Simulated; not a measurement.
# C3H7: results and run times by method

C3H7 (SMILES C[CH+]C) has 10 atoms, and is taken here with a charge of +1 and with spin multiplicity 3, which need not be its ground state. A run at the CCSD(T)/def2-TZVP level (135 basis functions) finished in 72 s, on 1 thread of an Arm Neoverse V1. Every run below took under five minutes.

Neighbour distances: C–C 1.46 Å, C–H 1.11 to 1.18 Å. Single points, computed with an electronic-structure code. Settings: unrestricted. Each run used 1 thread of an Arm Neoverse V1.

| Method | Basis | Energy (hartree) | Correlation energy (hartree) | Wall time | Notes |
| --- | --- | --- | --- | --- | --- |
| PBE0 | def2-TZVPD (174 functions) | −117.95663 | – | 8.4 s | also forces |
| CCSD(T) | def2-TZVP (135 functions) | −117.80381 | −0.52875 | 72 s | 3 frozen orbitals |

No cost ratio is given, since the runs differ in settings.

The CCSD(T)/def2-TZVP run was launched with `dft run input.yaml --threads 1 --pin off --max-ram 2610MiB --events-out events.jsonl --progress --plain --runs-dir runs`.

Each time is the wall time of a single run on a host shared with other jobs, which makes it rough. The program was a development build of December 2026, and later builds may differ in speed. Unless noted, its times include a search for a lower state from other starts. The results hold for the settings shown, and need not be converged.
